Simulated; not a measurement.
# CH4GeO2Zn: results and run times by method

CH4GeO2Zn has 9 atoms, and is taken here with a charge of +1 and with spin multiplicity 2. A run at the CCSD(T)/def2-TZVPP level (261 basis functions) needed 50 s, on one NVIDIA H100 GPU and 2 threads of an AMD EPYC 7R13 (Zen 3). Every run below took under a minute.

Neighbour distances include: Zn–Ge 2.61 Å, Ge–O 1.77 Å, Ge–C 2.03 Å, Zn–O 1.90 Å. Single points, computed with an electronic-structure code. Settings: unrestricted.

| Method | Basis | Energy (hartree) | Correlation energy (hartree) | Wall time | Hardware | Notes |
| --- | --- | --- | --- | --- | --- | --- |
| PBE-D4 | def2-TZVPP (261 functions) | −4046.32535 | – | 15 s | 2 threads, AMD EPYC 7R13 (Zen 3) |  |
| r²SCAN-D4 | def2-TZVPP (261 functions) | −4046.98917 | – | 27 s | 2 threads, AMD EPYC 7R13 (Zen 3) |  |
| B3LYP-D4 | def2-TZVPP (261 functions) | −4047.20606 | – | 28 s | 2 threads, AMD EPYC 7R13 (Zen 3) |  |
| PBE0-D4 | def2-TZVPP (261 functions) | −4046.38801 | – | 28 s | 2 threads, AMD EPYC 7R13 (Zen 3) |  |
| ωB97M-V | def2-TZVPP (261 functions) | −4046.82191 | – | 50 s | 2 threads, AMD EPYC 7R13 (Zen 3) |  |
| B2PLYP | def2-TZVPP (261 functions) | −4046.32149 | – | 30 s | 2 threads, AMD EPYC 7R13 (Zen 3) | 21 frozen orbitals |
| MP2 | def2-QZVPP (480 functions) | −4044.65828 | −1.71082 | 21 s | 1 × NVIDIA H100 + 2 threads, AMD EPYC 7R13 (Zen 3) | 21 frozen orbitals |
| CCSD(T) | def2-TZVPP (261 functions) | −4044.24092 | −1.38768 | 50 s | 1 × NVIDIA H100 + 2 threads, AMD EPYC 7R13 (Zen 3) | 21 frozen orbitals |

No ratio to PBE-D4/def2-TZVPP is drawn for the higher levels, because of different hardware or settings or searches for a lower state.

The CCSD(T)/def2-TZVPP run was launched with `dft run in.yaml --threads 2 --pin off --events-out ev --progress --plain --max-ram 32768MiB --backend cuda --devices 0, --max-vram 18GiB`.

Times are wall-clock times, each measured once on a host shared with other jobs, which makes it rough. Other jobs may have used the GPU too. The program was a development build of December 2026, and later builds may differ in speed. Unless noted, its times include a search for a lower state from other starts. Results belong to these settings; their convergence is not shown here.
